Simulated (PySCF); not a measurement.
# C6H8OSSi: results and run times by method

C6H8OSSi (SMILES Oc1ccc(S[SiH3])cc1) has 17 atoms, and is taken here as neutral and with spin multiplicity 1. An NMR calculation at the PBE0/pcSseg-1 level (207 basis functions) finished in 73 s in PySCF, on 1 thread of an AMD EPYC. Every run below took under five minutes.

Neighbour distances include: Si–S 2.15 Å, C–S 1.79 Å, C–O 1.35 Å, C–C 1.39 to 1.40 Å. TDDFT calculation with polarisability, run with PySCF 2.14.0 (with in-house routines). Settings: def2-SVPD (258 functions); density fitting; continuum solvent, acetonitrile. ωB97X-D (6 singlets) took 2.1 min on 1 thread of an AMD EPYC. Result: lowest singlet excitation 5.06 eV, HOMO–LUMO gap 9.51 eV.

The geometry is the same as above. NMR calculation, computed with PySCF 2.14.0 (with in-house routines). Settings: pcSseg-1 (207 functions); density fitting; continuum solvent, chloroform. PBE0 took 73 s on 1 thread of an AMD EPYC. Result: mean C shielding 48.3 ppm, mean H shielding 25.27 ppm, HOMO–LUMO gap 6.11 eV.

Times are wall-clock times, each measured once on a shared host, where other jobs can slow it. Results belong to these settings; their convergence is not shown here.
